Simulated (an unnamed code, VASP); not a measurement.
How long does r²SCAN take for In8Sb9?

The system is a slab of composition In8Sb9. A relaxation of the atoms at the r²SCAN level (17 atoms, 6×5×1 k mesh) finished in 13 min in the unnamed code, on 4 threads of an AMD EPYC 9R45 (Zen 5).

Starting cell: 17 atoms, edges of 6.555, 8.028 and 26.726 Å, angles of 90°, 90° and 114.1°. Relaxation of the atoms, run with the unnamed code. Further output: fields on a grid. Settings: plane waves to 500 eV with PAW; a 6×5×1 k mesh; no spin polarisation. r²SCAN took 13 min on 4 threads of an AMD EPYC 9R45 (Zen 5). Result: no gap.

Another structure of this composition: 17 atoms, edges of 9.174, 6.487 and 18.880 Å, angles of 90°. Single point with forces and stress, run with VASP 6.6.1. Settings: plane waves to 520 eV with PAW (In_d, Sb); a 2×2×1 k mesh; no spin polarisation; PBE. Result: no gap, largest force 1.393 eV/Å.

The forces show that the atoms are well away from equilibrium. A busy host probably lengthened the run of PBE.

The r²SCAN run was launched with:
    dft run input.yaml --threads 4 --pin off --max-ram 10240MiB --backend cpu --events-out ev --progress --plain --runs-dir out

Times are wall-clock times, each measured once on a host shared with other jobs, which makes it rough. The unnamed code was a development build of December 2026, and later builds may differ in speed. The 2×2×1 mesh is coarse, and a denser one would cost more. The results hold for the settings shown, and need not be converged.
